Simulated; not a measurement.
# Timings for CH5ClFGaO: PBE and B3LYP

CH5ClFGaO has 10 atoms, and is taken here as neutral and with spin multiplicity 1. A geometry optimisation at the B3LYP-D4/def2-SVP level (117 basis functions) took 53 s, on 2 threads of an AMD EPYC 9R45 (Zen 5).

Neighbour distances at the start include: Ga–Cl 2.17 Å, Ga–O 1.85 Å, Ga–C 1.94 Å, F–H 0.92 Å. No bond of normal length joins CH4ClGaO and HF, which come within 2.26 Å. Geometry optimisation, computed with an electronic-structure code. Settings: def2-SVP (117 functions). B3LYP-D4 took 53 s on 2 threads of an AMD EPYC 9R45 (Zen 5). Result: energy −2600.89061 hartree, dipole 2.97 D.

Neighbour distances at the start include: Ga–Cl 2.18 Å, Ga–O 1.86 Å, Ga–C 1.95 Å, F–H 0.92 Å. No bond of normal length joins CH4ClGaO and HF, which come within 2.26 Å. Geometry optimisation, computed with an electronic-structure code. Settings: def2-SVP (117 functions). PBE took 74 s on 2 threads of an Arm Neoverse V1. Result: energy −2600.09742 hartree, dipole 2.49 D.

The B3LYP-D4 run was launched with `dft run input.yaml --threads 2 --pin off --max-ram 3072MiB --backend cpu --events-out ev --progress --plain --runs-dir out`.

Times are wall-clock times, each measured once on a host shared with other jobs, which makes it rough. The program was a development build of December 2026, and later builds may differ in speed. Unless noted, its times include a search for a lower state from other starts. Results belong to these settings; their convergence is not shown here.
